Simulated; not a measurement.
# What HF and r²SCAN cost for CH4F2MoO2S

CH4F2MoO2S (SMILES C[O][Mo]([OH])([F])([F])=[S]) has 11 atoms, and is taken here as neutral and with spin multiplicity 3, which need not be its ground state. A run at the r²SCAN-D4/def2-SVP level (139 basis functions) finished in 9.6 s, on 2 threads of an Arm Neoverse V2.

Neighbour distances include: Mo–S 2.58 Å, Mo–F 1.76 to 1.88 Å, Mo–O 1.70 to 1.76 Å, C–O 1.38 Å. Single points, run with an electronic-structure code. Settings: unrestricted. Each one ran with 2 threads of an Arm Neoverse V2.

| Method | Basis | Energy (hartree) | Wall time | Notes |
| --- | --- | --- | --- | --- |
| r²SCAN-D4 | def2-SVP (139 functions) | −856.51516 | 9.6 s | no search from other starts; core potential |
| HF | STO-3G (65 functions) | −4712.71263 | 24 s |  |

No ratio is drawn from the two times, since the runs differ in settings. ⟨S²⟩ of the unrestricted determinant reaches 2.17, against 2.00 for a pure spin state.

The r²SCAN-D4/def2-SVP run was launched with `dft run input.yaml --threads 2 --pin off --max-ram 6090MiB --events-out events.jsonl --progress --plain --runs-dir runs`.

Times are wall-clock times, each measured once on a shared host, where other jobs can slow it. The times of the program are those of a development build of December 2026. Unless noted, its times include a search for a lower state from other starts. The results hold for the settings shown, and need not be converged.
